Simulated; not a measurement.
How long does CCSD(T) take for KHCl?

KHCl has 3 atoms, and is taken here with a charge of +1 and with spin multiplicity 1. A run at the CCSD(T)/def2-TZVPPD level (104 basis functions) needed 1.9 s, on 2 threads of an Arm Neoverse V1. Every run below took under a minute.

Neighbour distances: K–Cl 3.20 Å, Cl–H 1.28 Å. Single points, computed with an electronic-structure code. Hardware for each run: 2 threads of an Arm Neoverse V1.

Method     Basis                        Energy (hartree)  Correlation energy (hartree)  Wall time  Notes
PBE-D4     def2-TZVPPD (104 functions)  −1060.16922       –                             1.2 s
revPBE-D4  def2-TZVPPD (104 functions)  −1060.39706       –                             1.2 s
B97M-V     def2-TZVPPD (104 functions)  −1060.30737       –                             5.5 s
r²SCAN-D4  def2-TZVPPD (104 functions)  −1060.51275       –                             2.7 s
B3LYP-D4   def2-TZVPPD (104 functions)  −1060.61032       –                             1.4 s
HSE06-D4   def2-TZVPPD (104 functions)  −1060.24078       –                             1.4 s
ωB97M-V    def2-TZVPPD (104 functions)  −1060.52740       –                             5.5 s
B2PLYP     def2-TZVPPD (104 functions)  −1060.30096       –                             2.2 s      10 frozen orbitals
MP2        def2-QZVPPD (182 functions)  −1059.56321       −0.42417                      2.5 s      10 frozen orbitals
CCSD(T)    def2-TZVPPD (104 functions)  −1059.51449       −0.39927                      1.9 s      10 frozen orbitals

On like hardware and at like settings, ωB97M-V/def2-TZVPPD took about 4.6 times as long as PBE-D4/def2-TZVPPD, B2PLYP/def2-TZVPPD about 1.8 times and CCSD(T)/def2-TZVPPD about 1.6 times. No ratio to PBE-D4/def2-TZVPPD is drawn for MP2/def2-QZVPPD, since the runs differ in settings.

Neighbour distances at the start: K–Cl 3.18 Å, Cl–H 1.30 Å. Geometry optimisations, run with an electronic-structure code. Settings: def2-TZVPD (91 functions). Each run used 1 thread of an Arm Neoverse V1.

Method      Energy (hartree)  Correlation energy (hartree)  Wall time
r²SCAN0-D4  −1060.51028       –                             27 s
MP2         −1059.46546       −0.35098                      12 s

No cost ratio is given, because of possibly different numbers of steps.

The CCSD(T)/def2-TZVPPD run was launched with:
    dft run in.yaml --threads 2 --pin off --events-out ev --progress --plain --max-ram 5222MiB

Each time is the wall time of a single run on a shared host, where other jobs can slow it. The times of the program are those of a development build of December 2026. Unless noted, its times include a search for a lower state from other starts. The results hold for the settings shown, and need not be converged.
